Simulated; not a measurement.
# How long does CCSD(T) take for NiN4H12?

NiN4H12 has 17 atoms, and is taken here with a charge of +3 and with spin multiplicity 2. A run at the CCSD(T)/def2-SVP level (147 basis functions) took 2.6 min, on 4 threads of an Intel Xeon Platinum 8375C (Ice Lake), building on an earlier run.

Neighbour distances: Ni–N 1.95 Å, N–H 1.03 Å. Single points, computed with an electronic-structure code. Settings: unrestricted; no search from other starts. Each run used 4 threads of an Intel Xeon Platinum 8375C (Ice Lake).
- PBE-D4 (def2-TZVP, 241 functions; started from an earlier run): 7.0 s; energy −1733.03076 hartree
- r²SCAN-D4 (def2-TZVP, 241 functions; started from an earlier run): 14 s; energy −1733.40749 hartree
- PBE0-D4 (def2-TZVP, 241 functions): 20 s; energy −1733.03340 hartree
- CCSD(T) (def2-SVP, 147 functions; 9 frozen orbitals; started from an earlier run): 2.6 min; energy −1731.34950 hartree, correlation energy −1.19190 hartree

No ratio to PBE-D4/def2-TZVP is drawn for r²SCAN-D4/def2-TZVP, PBE0-D4/def2-TZVP or CCSD(T)/def2-SVP, because of different settings or a start from an earlier run. ⟨S²⟩ of the unrestricted determinant reaches 1.14, against 0.75 for a pure spin state.

The CCSD(T)/def2-SVP run was launched with `dft run in.yaml --threads 4 --pin off --events-out ev --progress --plain --max-ram 8704MiB`.

Each time is the wall time of a single run on a host shared with other jobs, which makes it rough. The program was a development build of December 2026, and later builds may differ in speed. The results hold for the settings shown, and need not be converged.
